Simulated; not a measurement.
The cost of calculations on Ru16Al15

The system is a supercell of composition Ru16Al15. A run at the r²SCAN level (31 atoms, 2×2×2 k mesh) needed 3.4 s, on one NVIDIA H100 GPU and 2 threads of an AMD EPYC 7R13 (Zen 3). Every run below took under ten seconds.

Cell: 31 atoms, edges of 8.495 Å, angles of 60°, 13.98 Å³ per atom. Single points with forces, computed with an electronic-structure code. Settings: no spin polarisation. Each run used one NVIDIA H100 GPU and 2 threads of an AMD EPYC 7R13 (Zen 3).

Method  Basis                         k mesh  Gap (eV)  Largest force (eV/Å)  Wall time
PBE     PAW (an earlier set), 420 eV  4×4×4   none      0.205                 4.3 s
r²SCAN  PAW (an earlier set), 500 eV  2×2×2   none      0.060                 3.4 s

No ratio is drawn from the two times, since the runs differ in settings.

Each time is the wall time of a single run on a host shared with other jobs, which makes it rough. Other jobs may have used the GPU too. The program was a development build of December 2026, and later builds may differ in speed. The 2×2×2 mesh is coarse, and a denser one would cost more. Results belong to these settings; their convergence is not shown here.
